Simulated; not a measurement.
# The cost of calculations on Si2NH2Cl

Si2NH2Cl (SMILES [Si]=N[SiH2]Cl) has 6 atoms, and is taken here as neutral and with spin multiplicity 1. A run at the CCSD(T)/def2-TZVP level (154 basis functions) finished in 47 s, on 1 thread of an Arm Neoverse V1. Every run below took under a minute.

Neighbour distances: Si–Cl 2.09 Å, Si–N 1.58 to 1.71 Å, Si–H 1.48 Å. Single points, computed with an electronic-structure code. Each run used 1 thread of an Arm Neoverse V1.
- PBE0 (def2-TZVPD, 187 functions; also forces): 12 s; energy −1094.80106 hartree, HOMO–LUMO gap 6.11 eV, dipole 3.04 D
- CCSD(T) (def2-TZVP, 154 functions; 16 frozen orbitals): 47 s; energy −1093.76896 hartree, correlation energy −0.65823 hartree

No cost ratio is given, since the runs differ in settings.

Another geometry was used too. Neighbour distances: Si–Cl 2.04 Å, Si–N 1.61 to 1.69 Å, Si–H 1.46 Å. Single point, run with an electronic-structure code. Settings: def2-SVP (78 functions); no search from other starts. r²SCAN-D4 took 2.9 s on 1 thread of an Arm Neoverse V1. Result: energy −1094.71734 hartree.

The CCSD(T)/def2-TZVP run was launched with `dft run input.yaml --threads 1 --pin off --max-ram 2610MiB --events-out events.jsonl --progress --plain --runs-dir runs`.

Times are wall-clock times, each measured once on a host shared with other jobs, which makes it rough. The program was a development build of December 2026, and later builds may differ in speed. Unless noted, its times include a search for a lower state from other starts. The results hold for the settings shown, and need not be converged.
